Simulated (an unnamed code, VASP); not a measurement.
# What HSE06 cost for Mg7CdO8

The system is a periodic cell of composition Mg7CdO8. A run at the HSE06 level (64 atoms, 1×1×1 shifted k mesh) needed 30 s in the unnamed code, on one NVIDIA H100 GPU and 2 threads of an AMD EPYC 7R13 (Zen 3).

Cell: 64 atoms, edges of 8.583 Å, angles of 90°, 9.88 Å³ per atom. Single point with forces, populations and analysis of states, computed with the unnamed code. Settings: plane waves to 420 eV with PAW; a 1×1×1 shifted k mesh; no spin polarisation; symmetry off. HSE06 took 30 s on one NVIDIA H100 GPU and 2 threads of an AMD EPYC 7R13 (Zen 3). Result: gap 5.52 eV, largest force 0.124 eV/Å.

The cell is the same as above. Single point with forces and stress, computed with VASP 6.6.1. Settings: plane waves to 520 eV with PAW (Cd, Mg, O); a 1×1×1 shifted k mesh; no spin polarisation; symmetry off. PBEsol result: gap 3.82 eV, pressure −0.1 GPa, largest force 0.152 eV/Å.

The HSE06 run was launched with `dft run in.yaml --threads 2 --pin off --max-ram 20900MiB --runs-dir r --events-out ev --progress --plain --backend cuda --devices 0, --max-vram 18GiB`.

Each time is the wall time of a single run on a shared host, where other jobs can slow it. Other jobs may have used the GPU too. The unnamed code was a development build of December 2026, and later builds may differ in speed. Gaps are read on the k mesh, which can miss the band edges. The 1×1×1 mesh is coarse, and a denser one would cost more. Results belong to these settings; their convergence is not shown here.
